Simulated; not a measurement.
# TaTe2 at 8 levels of theory: results, times and hardware

TaTe2 has 3 atoms, and is taken here with a charge of −1 and with spin multiplicity 3, which need not be its ground state. A run at the RPA@PBE/def2-TZVPD level (161 basis functions) finished in 7.0 s, on 4 threads of an Arm Neoverse V2, building on an earlier run. Every run below took under a minute.

Neighbour distances: Ta–Te 2.57 Å. Single points, computed with an electronic-structure code. Settings: def2-TZVPD (161 functions); unrestricted; no search from other starts; core potential; started from an earlier run. Each one ran with 4 threads of an Arm Neoverse V2.

| Method | Energy (hartree) | Correlation energy (hartree) | Wall time | Notes |
| --- | --- | --- | --- | --- |
| BLYP-D4 | −593.07143 | – | 6.0 s |  |
| PBE-D4 | −593.20809 | – | 5.5 s |  |
| r²SCAN-D4 | −593.42712 | – | 16 s |  |
| HSE06-D4 | −593.19326 | – | 8.5 s |  |
| PBE0-D4 | −593.19683 | – | 8.0 s |  |
| r²SCANh-D4 | −593.38385 | – | 16 s |  |
| MP2 | −591.74771 | −1.22100 | 3.5 s | 8 frozen orbitals |
| RPA@PBE | −592.06150 | −1.59538 | 7.0 s | 8 frozen orbitals |

No ratio to PBE-D4 is drawn for the higher levels, because of a start from an earlier run. ⟨S²⟩ of the unrestricted determinant reaches 2.27, against 2.00 for a pure spin state.

The RPA@PBE run was launched with `dft run in.yaml --threads 4 --pin off --events-out ev --progress --plain --max-ram 3916MiB`.

Times are wall-clock times, each measured once on a host shared with other jobs, which makes it rough. The times of the program are those of a development build of December 2026. The results hold for the settings shown, and need not be converged.
